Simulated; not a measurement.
# MoH2SO3: results and run times by method

MoH2SO3 (SMILES [O]=[Mo]([OH])([OH])=[S]) has 7 atoms, and is taken here as neutral and with spin multiplicity 1. A run at the CCSD(T)/def2-TZVPP level (219 basis functions) needed 3.1 min, on 4 threads of an Arm Neoverse V1.

Neighbour distances: Mo–S 2.11 Å, Mo–O 1.67 to 1.87 Å, O–H 0.96 Å. Single points, run with an electronic-structure code. Settings: core potential. Hardware for each run: 4 threads of an Arm Neoverse V1.

| Method | Basis | Energy (hartree) | Correlation energy (hartree) | HOMO–LUMO gap (eV) | Dipole (D) | Wall time | Notes |
| --- | --- | --- | --- | --- | --- | --- | --- |
| LDA | def2-TZVPP (219 functions) | −690.51756 | – | 3.03 | – | 1.2 s |  |
| revPBE-D4 | def2-TZVPP (219 functions) | −693.52996 | – | 3.04 | – | 2.1 s |  |
| B97M-V | def2-TZVPP (219 functions) | −693.41393 | – | 3.44 | – | 8.5 s |  |
| r²SCAN-D4 | def2-TZVPP (219 functions) | −693.49685 | – | 3.34 | 3.49 | 5.5 s | also forces |
| HSE06-D4 | def2-TZVPP (219 functions) | −693.16389 | – | 4.18 | – | 3.3 s |  |
| PBE0-D4 | def2-TZVPP (219 functions) | −693.18108 | – | 4.96 | – | 3.1 s |  |
| r²SCANh-D4 | def2-TZVPP (219 functions) | −693.44435 | – | 4.06 | – | 5.5 s |  |
| B2PLYP | def2-TZVPP (219 functions) | −693.23534 | – | – | – | 6.0 s | 8 frozen orbitals |
| MP2 | def2-TZVPD (224 functions) | −692.21734 | −1.21187 | – | – | 5.5 s | 12 frozen orbitals; density fitting; also forces |
| RPA@PBE | def2-TZVPP (219 functions) | −693.07732 | −2.15236 | – | – | 5.5 s | 8 frozen orbitals |
| CCSD(T) | def2-TZVPP (219 functions) | −692.54496 | −1.53099 | – | – | 3.1 min | 8 frozen orbitals |

At the same numerical settings on the same kind of machine, B2PLYP/def2-TZVPP took about 5.0 times as long as LDA/def2-TZVPP, RPA@PBE/def2-TZVPP about 4.6 times and CCSD(T)/def2-TZVPP about 150 times. No ratio to LDA/def2-TZVPP is drawn for r²SCAN-D4/def2-TZVPP or MP2/def2-TZVPD, since the runs differ in settings.

The CCSD(T)/def2-TZVPP run was launched with `dft run in.yaml --threads 4 --pin off --events-out ev --progress --plain --max-ram 10444MiB`.

Times are wall-clock times, each measured once on a host shared with other jobs, which makes it rough. The times of the program are those of a development build of December 2026. Unless noted, its times include a search for a lower state from other starts. Results belong to these settings; their convergence is not shown here.
